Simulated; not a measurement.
# Timings for C4H7GaO2: HF and r²SCAN

C4H7GaO2 has 14 atoms, and is taken here as neutral and with spin multiplicity 1. A run at the r²SCAN-D4/def2-SVP level (151 basis functions) needed 6.6 s, on 2 threads of an Intel Xeon at 2.5 GHz (Skylake/Cascade Lake).

Neighbour distances include: Ga–O 1.76 Å, Ga–C 2.07 to 2.10 Å, C–O 1.20 to 1.35 Å, C–C 1.32 Å. Single points, run with an electronic-structure code. Hardware for each run: 2 threads of an Intel Xeon at 2.5 GHz (Skylake/Cascade Lake).

| Method | Basis | Energy (hartree) | HOMO–LUMO gap (eV) | Wall time | Notes |
| --- | --- | --- | --- | --- | --- |
| r²SCAN-D4 | def2-SVP (151 functions) | −2231.24993 | 2.62 | 6.6 s | no search from other starts |
| HF | STO-3G (55 functions) | −2202.18750 | – | 1.5 s |  |

No cost ratio is given, since the runs differ in settings.

The r²SCAN-D4/def2-SVP run was launched with `dft run input.yaml --threads 2 --pin off --max-ram 5220MiB --events-out events.jsonl --progress --plain --runs-dir runs`.

Each time is the wall time of a single run on a host shared with other jobs, which makes it rough. The times of the program are those of a development build of December 2026. Unless noted, its times include a search for a lower state from other starts. Results belong to these settings; their convergence is not shown here.
